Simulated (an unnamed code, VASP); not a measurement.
# What r²SCAN cost for ZrNbTe3

The system is a crystal of composition ZrNbTe3. A run at the r²SCAN level (5 atoms, 12×12×4 k mesh) needed 37 s in the unnamed code, on 1 thread of an Intel Xeon 6975P-C (Granite Rapids).

Starting cell: 5 atoms, space group P3m1, edges of 3.800, 3.800 and 10.440 Å, angles of 90°, 90° and 120°, 26.11 Å³ per atom. Relaxation of cell and atoms, run with VASP 6.6.1. Settings: plane waves to 500 eV with PAW (Nb_sv, Te, Zr_sv); a 5×5×2 k mesh; no spin polarisation; PBE. Result: relaxed volume 26.97 Å³/atom, no gap.

Another cell: 5 atoms, space group P3m1, edges of 3.756, 3.756 and 11.082 Å, angles of 90°, 90° and 120°, 27.08 Å³ per atom. Single point with forces and stress, run with the unnamed code. Settings: plane waves to 500 eV with PAW; a 12×12×4 k mesh; no spin polarisation. r²SCAN took 37 s on 1 thread of an Intel Xeon 6975P-C (Granite Rapids). Result: no gap, pressure −0.2 GPa, largest force 0.229 eV/Å.

The r²SCAN run was launched with `dft run input.yaml --threads 1 --pin off --max-ram 2560MiB --backend cpu --events-out ev --progress --plain --runs-dir out`.

Times are wall-clock times, each measured once on a shared host, where other jobs can slow it. The unnamed code was a development build of December 2026, and later builds may differ in speed. Results belong to these settings; their convergence is not shown here.
